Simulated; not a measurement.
# C2H8OSi2: results and run times by method

C2H8OSi2 has 13 atoms, and is taken here as neutral and with spin multiplicity 1. A geometry optimisation at the r²SCAN/STO-3G level (41 basis functions) needed 39 s, on 1 thread of an Intel Xeon Platinum 8488C (Sapphire Rapids).

Neighbour distances at the start include: Si–Si 2.29 Å, Si–O 1.66 Å, Si–C 1.85 to 2.27 Å, C–O 1.49 Å. Geometry optimisations, computed with an electronic-structure code.

| Method | Basis | Energy (hartree) | Dipole (D) | Wall time | Hardware |
| --- | --- | --- | --- | --- | --- |
| PBE-D4 | 6-31G* (99 functions) | −734.70956 | 1.87 | 42 s | 2 threads, Arm Neoverse N1 |
| r²SCAN | STO-3G (41 functions) | −726.44194 | 1.41 | 39 s | 1 thread, Intel Xeon Platinum 8488C (Sapphire Rapids) |

No ratio is drawn from the two times, since the runs differ in hardware and settings.

The r²SCAN/STO-3G run was launched with `dft run input.yaml --threads 1 --pin off --max-ram 2048MiB --backend cpu --events-out ev --progress --plain --runs-dir out`.

Times are wall-clock times, each measured once on a host shared with other jobs, which makes it rough. The program was a development build of December 2026, and later builds may differ in speed. Unless noted, its times include a search for a lower state from other starts. Results belong to these settings; their convergence is not shown here.
